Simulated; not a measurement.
# The cost of calculations on C6H3BrS

C6H3BrS (SMILES C#Cc1cscc1Br) has 11 atoms, and is taken here as neutral and with spin multiplicity 3, which need not be its ground state. A run at the PBE0/def2-SVPD level (212 basis functions) took 13 s, on 4 threads of an Arm Neoverse V2. Every run below took under a minute.

Neighbour distances: C–Br 1.88 Å, C–S 1.72 to 1.73 Å, C–C 1.23 to 1.45 Å, C–H 1.08 to 1.10 Å. Single point, run with an electronic-structure code. Settings: def2-SVPD (212 functions); unrestricted. PBE0 took 13 s on 4 threads of an Arm Neoverse V2. Result: energy −3201.28721 hartree.

Another geometry was used too. Neighbour distances: C–Br 1.89 Å, C–S 1.72 Å, C–C 1.20 to 1.43 Å, C–H 1.05 to 1.07 Å. Single point, computed with an electronic-structure code. Settings: def2-SVP (149 functions); unrestricted; no search from other starts. r²SCAN-D4 took 5.1 s on 4 threads of an Arm Neoverse V2. Result: energy −3201.81035 hartree.

The PBE0/def2-SVPD run was launched with `dft run input.yaml --threads 4 --pin off --max-ram 7830MiB --events-out events.jsonl --progress --plain --runs-dir runs`.

Each time is the wall time of a single run on a shared host, where other jobs can slow it. The program was a development build of December 2026, and later builds may differ in speed. Unless noted, its times include a search for a lower state from other starts. Results belong to these settings; their convergence is not shown here.
